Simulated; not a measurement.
CH2GaLiSe: results and run times by method

CH2GaLiSe has 6 atoms, and is taken here with a charge of +1 and with spin multiplicity 2. A run at the CCSD(T)/def2-SVP level (97 basis functions) took 30 s, on 2 threads of an Arm Neoverse V1.

Neighbour distances include: Ga–Se 2.68 Å, C–Se 1.89 Å, Li–Se 2.49 Å, Li–C 2.24 Å. Single points, computed with an electronic-structure code. Settings: unrestricted. Each one ran with 2 threads of an Arm Neoverse V1.

Method   Basis                       Energy (hartree)  Correlation energy (hartree)  Wall time  Notes
MP2      def2-TZVPP (174 functions)  −4370.06319       −0.64368                      16 s       19 frozen orbitals
CCSD(T)  def2-SVP (97 functions)     −4369.39980       −0.57693                      30 s       19 frozen orbitals

No ratio is drawn from the two times, since the runs differ in settings.

Another geometry was used too. Neighbour distances include: Ga–Se 2.71 Å, C–Se 1.88 Å, Li–Se 2.57 Å, Li–C 2.16 Å. Single point, computed with an electronic-structure code. Settings: def2-SVP (97 functions); unrestricted; no search from other starts. r²SCAN-D4 took 4.5 s on 2 threads of an Arm Neoverse V1. Result: energy −4372.40825 hartree.

The CCSD(T)/def2-SVP run was launched with:
    dft run input.yaml --threads 2 --pin off --max-ram 4350MiB --events-out events.jsonl --progress --plain --runs-dir runs

Times are wall-clock times, each measured once on a shared host, where other jobs can slow it. The times of the program are those of a development build of December 2026. Unless noted, its times include a search for a lower state from other starts. The results hold for the settings shown, and need not be converged.
